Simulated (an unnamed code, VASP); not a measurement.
# Timings for Mg5Zn3O8: PBEsol and r²SCAN

The system is a periodic cell of composition Mg5Zn3O8. A run at the r²SCAN level (64 atoms, 1×1×1 shifted k mesh) finished in 44 min in VASP, with 1 MPI rank on an Intel Xeon Platinum 8375C (Ice Lake).

Cell: 64 atoms, space group P1, edges of 8.468 Å, angles of 90°, 9.49 Å³ per atom. Single points with forces and stress, run with VASP 6.6.1. Settings: plane waves to 520 eV with PAW (Mg, O, Zn); a 1×1×1 shifted k mesh; no spin polarisation; symmetry off. Each run used 1 MPI rank on an Intel Xeon Platinum 8375C (Ice Lake).

| Method | Gap (eV) | Pressure (GPa) | Largest force (eV/Å) | Wall time |
| --- | --- | --- | --- | --- |
| PBEsol | 3.67 | 0.1 | 0.084 | 24 min |
| r²SCAN | 4.41 | −0.7 | 0.162 | 44 min |

No ratio is drawn from the two times, since the runs differ in settings. From PBEsol to r²SCAN the gap goes from 3.67 to 4.41 eV. The time of r²SCAN includes a first step with PBE, which took 14 min.

The cell is the same as above. Single point with forces, populations and analysis of states, computed with the unnamed code. Settings: plane waves to 500 eV with PAW; a 1×1×1 shifted k mesh; no spin polarisation; symmetry off. r²SCAN result: gap 4.44 eV, largest force 0.060 eV/Å.

Each step of the r²SCAN (VASP) run was launched with `mpirun -np 1 vasp_std > vasp.out`.

Each time is the wall time of a single run on a host shared with other jobs, which makes it rough. Gaps are read on the k mesh, which can miss the band edges. The 1×1×1 mesh is coarse, and a denser one would cost more. Results belong to these settings; their convergence is not shown here.
